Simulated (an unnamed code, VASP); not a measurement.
# Timings for Si64C: PBE, HSE06 and more

The system is a supercell of composition Si64C. A run at the HSE06 level (65 atoms, 1×1×1 shifted k mesh) took 36 s in the unnamed code, on one NVIDIA H100 GPU and 2 threads of an AMD EPYC 7R13 (Zen 3).

Cell: 65 atoms, edges of 10.866 Å, angles of 90°, 19.74 Å³ per atom. Single points with forces, populations and analysis of states, run with the unnamed code. Settings: a 1×1×1 shifted k mesh; no spin polarisation; symmetry off. Each run used one NVIDIA H100 GPU and 2 threads of an AMD EPYC 7R13 (Zen 3).

| Method | Basis | Gap (eV) | Largest force (eV/Å) | Wall time | Notes |
| --- | --- | --- | --- | --- | --- |
| LDA | PAW, 420 eV | 0.53 | 0.185 | 6.4 s |  |
| PBE | PAW, 420 eV | 0.55 | 0.062 | 4.0 s |  |
| r²SCAN | PAW, 500 eV | 0.66 | 0.390 | 7.8 s |  |
| HSE06 | PAW, 420 eV | 1.06 | 0.513 | 36 s | also fields on a grid |
| PBE0 | PAW, 420 eV | 1.73 | 0.560 | 28 s |  |

No ratio to PBE is drawn for r²SCAN, HSE06 or PBE0, because of different settings or a GPU on a shared host. From PBE to HSE06 the gap goes from 0.55 to 1.06 eV.

Cell: 65 atoms, edges of 10.866 Å, angles of 90°, 19.74 Å³ per atom. Its atoms' positions may differ from those above. Single points with forces and stress, run with VASP 6.6.1. Settings: plane waves to 520 eV with PAW (C, Si); no spin polarisation.

| Method | k mesh | Gap (eV) | Pressure (GPa) | Largest force (eV/Å) | Hardware | Notes |
| --- | --- | --- | --- | --- | --- | --- |
| PBEsol | 1×1×1 shifted | – | 0.7 | 0.057 | 1 MPI rank, Intel Xeon 6975P-C (Granite Rapids) | symmetry off |
| r²SCAN | 1×1×1 shifted | 0.50 | 1.0 | 0.486 | 1 MPI rank, Intel Xeon Platinum 8259CL (Cascade Lake) | symmetry off |
| HSE06 | 1×1×1 shifted | 1.00 | 0.5 | 0.515 | 1 MPI rank, Intel Xeon 6975P-C (Granite Rapids) | PRECFOCK = Fast; symmetry off |
| HSE06 | 1×1×1 | 0.76 | 1.3 | 0.483 | 1 × NVIDIA H100 + 4 MPI ranks, AMD EPYC 7R13 (Zen 3) | PRECFOCK = Fast; also fields on a grid |

Another structure of this composition, at the start: 65 atoms, edges of 10.862 Å, angles of 90°, 19.72 Å³ per atom. Relaxations of the atoms, run with the unnamed code. Settings: a 2×2×2 shifted k mesh; no spin polarisation. Hardware for each run: 8 threads of an Intel Xeon 6975P-C (Granite Rapids).

| Method | Basis | Gap (eV) | Wall time |
| --- | --- | --- | --- |
| PBE | PAW, 420 eV | 0.38 | 41 s |
| r²SCAN | PAW, 500 eV | 0.51 | 63 s |

No ratio is drawn from the two times, since the runs differ in settings.

Starting cell: 65 atoms, edges of 10.866 Å, angles of 90°, 19.74 Å³ per atom. Its atoms' positions may differ from those above. Relaxation of the atoms, run with the unnamed code. Further output: populations and analysis of states. Settings: plane waves to 420 eV with PAW; a 1×1×1 shifted k mesh; no spin polarisation; symmetry off. HSE06 took 47 s on one NVIDIA H100 GPU and 2 threads of an AMD EPYC 7R13 (Zen 3). Result: gap 1.07 eV.

The HSE06 (unnamed code, single point) run was launched with `dft run in.yaml --threads 2 --pin off --max-ram 30400MiB --runs-dir r --events-out ev --progress --plain --backend cuda --devices 0, --max-vram 18GiB`.

Each time is the wall time of a single run on a shared host, where other jobs can slow it. Other jobs may have used the GPU too. The times of the unnamed code are those of a development build of December 2026. Gaps lie between the cell's highest filled and lowest empty level on the k mesh. Results belong to these settings; their convergence is not shown here.
